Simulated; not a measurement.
# NaAl16 at 3 levels of theory: results, times and hardware

The system is a slab of composition NaAl16. A run at the r²SCAN level (17 atoms, 6×6×1 k mesh) finished in 12 s, on one NVIDIA H100 GPU and 2 threads of an AMD EPYC 7R13 (Zen 3).

Cell: 17 atoms, edges of 5.728, 5.728 and 22.575 Å, angles of 90°. Single points with forces, run with an electronic-structure code. Settings: a 6×6×1 k mesh; no spin polarisation. Each run used one NVIDIA H100 GPU and 2 threads of an AMD EPYC 7R13 (Zen 3).

| Method | Basis | Gap (eV) | Largest force (eV/Å) | Wall time |
| --- | --- | --- | --- | --- |
| PBE | PAW, 420 eV | none | 0.128 | 20 s |
| PBEsol | PAW, 420 eV | none | 0.052 | 13 s |
| r²SCAN | PAW, 500 eV | none | 0.096 | 12 s |

No ratio to PBE is drawn for r²SCAN, since the runs differ in settings.

Times are wall-clock times, each measured once on a shared host, where other jobs can slow it. Other jobs may have used the GPU too. The program was a development build of December 2026, and later builds may differ in speed. The results hold for the settings shown, and need not be converged.
